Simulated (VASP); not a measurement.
# How long does r²SCAN take for ZrB2?

The system is a crystal of composition ZrB2. A run at the r²SCAN level (3 atoms, 18×18×18 k mesh) finished in 32 min in VASP, with 1 MPI rank on an AMD EPYC (Zen 5).

Cell: 3 atoms, space group R-3m, edges of 4.611 Å, angles of 39.6°, 11.97 Å³ per atom. Single points with forces and stress, run with VASP 6.6.1. Settings: an 18×18×18 k mesh; no spin polarisation.

| Method | Basis | Gap (eV) | Pressure (GPa) | Largest force (eV/Å) | Wall time | Hardware | Notes |
| --- | --- | --- | --- | --- | --- | --- | --- |
| PBE | PAW (B, Zr_sv), 520 eV | none | 0.1 | 0.003 | 3.9 min | 1 MPI rank, Intel Xeon 6975P-C (Granite Rapids) | also fields on a grid |
| r²SCAN | PAW (B, Zr_sv), 550 eV | none | 0.8 | 0.039 | 32 min | 1 MPI rank, AMD EPYC (Zen 5) |  |

No cost ratio is given, since the runs differ in hardware and settings. The time of r²SCAN includes a first step with PBE, which took 7.1 min.

Each step of the r²SCAN run was launched with `mpirun -np 1 vasp_std > vasp.out`.

Times are wall-clock times, each measured once on a host shared with other jobs, which makes it rough. Results belong to these settings; their convergence is not shown here.
